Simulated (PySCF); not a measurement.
# C5H7F3O at 2 levels of theory: results, times and hardware

C5H7F3O (SMILES C=C(CF)COC(F)F) has 16 atoms, and is taken here as neutral and with spin multiplicity 1. An NMR calculation at the PBE0/pcSseg-1 level (188 basis functions) took 45 s in PySCF, on 1 thread of an Arm Neoverse N1. Every run below took under a minute.

Neighbour distances: C–F 1.34 to 1.37 Å, C–O 1.35 to 1.43 Å, C–C 1.32 to 1.50 Å, C–H 1.08 to 1.11 Å. NMR calculations with field gradients, computed with PySCF 2.14.0 (with in-house routines). Settings: pcSseg-1 (188 functions); density fitting. Hardware for each run: 1 thread of an Arm Neoverse N1.
- BP86: 58 s; mean C shielding 70.2 ppm, mean H shielding 26.26 ppm, HOMO–LUMO gap 5.53 eV
- PBE0: 45 s; mean C shielding 76.6 ppm, mean H shielding 26.36 ppm, HOMO–LUMO gap 7.75 eV

No cost ratio is given, since the runs differ in settings.

Each time is the wall time of a single run on a shared host, where other jobs can slow it. Results belong to these settings; their convergence is not shown here.
